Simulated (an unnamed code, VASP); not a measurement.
# What r²SCAN cost for Ca2H3Br

The system is a crystal of composition Ca2H3Br. A relaxation of cell and atoms at the r²SCAN+rVV10 level (6 atoms, 6×6×6 k mesh) finished in 55 min in VASP, with 1 MPI rank on an AMD EPYC (Zen 5).

Starting cell: 6 atoms, space group R-3m, edges of 7.107 Å, angles of 33.2°, 15.96 Å³ per atom. Relaxation of cell and atoms, computed with VASP 6.6.1. Settings: plane waves to 550 eV with PAW (Br, Ca_sv, H); a 6×6×6 k mesh; no spin polarisation. r²SCAN+rVV10 took 55 min with 1 MPI rank on an AMD EPYC (Zen 5). Result: relaxed volume 16.32 Å³/atom, no gap.

The time of r²SCAN+rVV10 includes a first relaxation with PBE, which took 9.7 min.

Starting cell: 6 atoms, space group P1, edges of 7.123, 7.072 and 7.090 Å, angles of 33.6°, 33.4° and 33.1°, 16.05 Å³ per atom. Relaxation of cell and atoms, run with the unnamed code. Further output: fields on a grid. Settings: plane waves to 420 eV with PAW; a 6×6×6 k mesh; no spin polarisation; PBEsol. Result: relaxed volume 14.43 Å³/atom, gap 1.38 eV.

Each step of the r²SCAN+rVV10 run was launched with `mpirun -np 1 vasp_std > vasp.out`.

Each time is the wall time of a single run on a shared host, where other jobs can slow it. The unnamed code was a development build of December 2026. Gaps are read on the k mesh, which can miss the band edges. The results hold for the settings shown, and need not be converged.
